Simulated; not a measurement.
# How long does r²SCAN take for C4H2N?

C4H2N (SMILES C#C[N-]C#C) has 7 atoms, and is taken here with a charge of −1 and with spin multiplicity 1. A run at the r²SCAN-D4/def2-SVPD level (116 basis functions) needed 1.4 s, on 2 threads of an Arm Neoverse V1. Every run below took under ten seconds.

Neighbour distances: C–N 1.29 Å, C–C 1.22 Å, C–H 1.06 Å. Single points, computed with an electronic-structure code. Hardware for each run: 2 threads of an Arm Neoverse V1.

| Method | Basis | Energy (hartree) | Wall time | Notes |
| --- | --- | --- | --- | --- |
| r²SCAN-D4 | def2-SVPD (116 functions) | −207.99013 | 1.4 s | no search from other starts |
| HF | STO-3G (27 functions) | −204.15867 | 0.10 s |  |

No ratio is drawn from the two times, since the runs differ in settings.

The r²SCAN-D4/def2-SVPD run was launched with `dft run input.yaml --threads 2 --pin off --max-ram 4350MiB --events-out events.jsonl --progress --plain --runs-dir runs`.

Each time is the wall time of a single run on a host shared with other jobs, which makes it rough. The times of the program are those of a development build of December 2026. Unless noted, its times include a search for a lower state from other starts. Results belong to these settings; their convergence is not shown here.
